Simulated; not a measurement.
# MgBH4O: results and run times by method

MgBH4O has 7 atoms, and is taken here with a charge of +1 and with spin multiplicity 1. A run at the CCSD(T)/def2-TZVPP level (150 basis functions) took 26 s, on 2 threads of an Arm Neoverse V1.

Neighbour distances include: Mg–O 2.03 Å, Mg–B 2.43 Å, Mg–H 1.68 Å, O–H 0.96 to 0.97 Å. Single points, computed with an electronic-structure code. Settings: def2-TZVPP (150 functions). Each one ran with 2 threads of an Arm Neoverse V1.

| Method | Energy (hartree) | Correlation energy (hartree) | HOMO–LUMO gap (eV) | Wall time | Notes |
| --- | --- | --- | --- | --- | --- |
| PBE-D4 | −301.99044 | – | – | 2.2 s |  |
| r²SCAN-D4 | −302.16018 | – | – | 3.1 s |  |
| B3LYP-D4 | −302.28791 | – | – | 1.9 s |  |
| PBE0-D4 | −302.02144 | – | 3.10 | 1.7 s |  |
| ωB97M-V | −302.19563 | – | – | 7.0 s |  |
| CCSD(T) | −301.80281 | −0.57330 | – | 26 s | 3 frozen orbitals |

With matching settings and hardware, r²SCAN-D4 took about 1.4 times as long as PBE-D4, ωB97M-V about 3.2 times and CCSD(T) about 12 times.

The CCSD(T) run was launched with `dft run in.yaml --threads 2 --pin off --events-out ev --progress --plain --max-ram 4352MiB`.

Each time is the wall time of a single run on a shared host, where other jobs can slow it. The times of the program are those of a development build of December 2026. Unless noted, its times include a search for a lower state from other starts. Results belong to these settings; their convergence is not shown here.
